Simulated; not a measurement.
# Timings for In63CP64: PBE, HSE06 and more

The system is a supercell of composition In63CP64 with a charge of −1 per cell. A run at the HSE06 level (128 atoms, 1×1×1 shifted k mesh) finished in 1.7 min, on one NVIDIA H100 GPU and 4 threads of an AMD EPYC 7R13 (Zen 3), building on an earlier run.

Cell: 128 atoms, edges of 16.711 Å, angles of 60°, 25.78 Å³ per atom. Single points with forces, computed with an electronic-structure code. Settings: no spin polarisation. Each one ran with one NVIDIA H100 GPU and 4 threads of an AMD EPYC 7R13 (Zen 3).
- PBE (plane waves to 420 eV with PAW (an earlier set); 2×2×2 shifted mesh; started from an earlier run; also populations and analysis of states): 44 s; gap 0.17 eV, largest force 0.186 eV/Å
- r²SCAN (plane waves to 500 eV with PAW (an earlier set); 2×2×2 shifted mesh): 20 s; gap 0.30 eV, largest force 0.420 eV/Å
- HSE06 (plane waves to 420 eV with PAW (an earlier set); 1×1×1 shifted mesh; started from an earlier run; also populations and analysis of states): 1.7 min; largest force 0.109 eV/Å

No ratio to PBE is drawn for r²SCAN or HSE06, since the runs differ in settings. At one k point in this cell, the results of HSE06 may be off.

Each time is the wall time of a single run on a shared host, where other jobs can slow it. Other jobs may have used the GPU too. The program was a development build of December 2026, and later builds may differ in speed. Gaps lie between the cell's highest filled and lowest empty level on the k mesh. Results belong to these settings; their convergence is not shown here.
